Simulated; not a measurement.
The cost of calculations on In9Ga7P16

The system is a periodic cell of composition In9Ga7P16. A run at the HSE06 level (64 atoms, 1×1×1 k mesh) finished in 40 s, on one NVIDIA H100 GPU and 4 threads of an AMD EPYC 7R13 (Zen 3). Every run below took under a minute.

Cell: 64 atoms, space group P1, edges of 11.371 Å, angles of 90°, 22.97 Å³ per atom. Single point with forces, populations, fields on a grid and analysis of states, run with an electronic-structure code. Settings: plane waves to 420 eV with PAW; a 1×1×1 k mesh; no spin polarisation. HSE06 took 40 s on one NVIDIA H100 GPU and 4 threads of an AMD EPYC 7R13 (Zen 3). Result: gap 1.82 eV, largest force 0.136 eV/Å.

Starting cell: 64 atoms, space group P1, edges of 11.369 Å, angles of 90°, 22.96 Å³ per atom. Relaxation of the atoms and part of the cell, run with an electronic-structure code. Further output: populations. Settings: plane waves to 420 eV with PAW; a 1×1×1 shifted k mesh; no spin polarisation; symmetry off. PBEsol took 11 s on one NVIDIA H100 GPU and 4 threads of an AMD EPYC 7R13 (Zen 3). Result: relaxed volume 22.97 Å³/atom, gap 1.64 eV.

The HSE06 run was launched with:
    dft run in.yaml --threads 4 --pin off --max-ram 42750MiB --runs-dir r --events-out ev --progress --plain --backend cuda --devices 0, --max-vram 37GiB

Each time is the wall time of a single run on a host shared with other jobs, which makes it rough. Other jobs may have used the GPU too. The program was a development build of December 2026, and later builds may differ in speed. Gaps are read on the k mesh, which can miss the band edges. Results belong to these settings; their convergence is not shown here.
